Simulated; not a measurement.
# Timings for C3H7BClN: r²SCAN, CCSD(T) and more

C3H7BClN (SMILES C=CCNBCl) has 13 atoms, and is taken here as neutral and with spin multiplicity 1. A run at the CCSD(T)/def2-SVP level (123 basis functions) needed 20 s, on 2 threads of an Intel Xeon at 2.7 GHz.

Neighbour distances include: B–Cl 1.78 Å, C–N 1.46 Å, C–C 1.34 to 1.51 Å, B–N 1.40 Å. Single points, computed with an electronic-structure code. Each one ran with 2 threads of an Intel Xeon at 2.7 GHz.
- MP2 (def2-TZVPP, 295 functions; 10 frozen orbitals): 13 s; energy −657.45250 hartree, correlation energy −0.99305 hartree
- CCSD(T) (def2-SVP, 123 functions; 10 frozen orbitals): 20 s; energy −656.97003 hartree, correlation energy −0.88354 hartree

No ratio is drawn from the two times, since the runs differ in settings.

Another geometry was used too. Neighbour distances include: B–Cl 1.73 Å, C–N 1.45 Å, C–C 1.32 to 1.50 Å, B–N 1.38 Å. Single point, computed with an electronic-structure code. Settings: def2-SVP (123 functions); no search from other starts. r²SCAN-D4 took 2.1 s on 2 threads of an Intel Xeon at 2.7 GHz. Result: energy −657.94509 hartree.

The CCSD(T)/def2-SVP run was launched with `dft run input.yaml --threads 2 --pin off --max-ram 4350MiB --events-out events.jsonl --progress --plain --runs-dir runs`.

Each time is the wall time of a single run on a host shared with other jobs, which makes it rough. The times of the program are those of a development build of December 2026. Unless noted, its times include a search for a lower state from other starts. The results hold for the settings shown, and need not be converged.
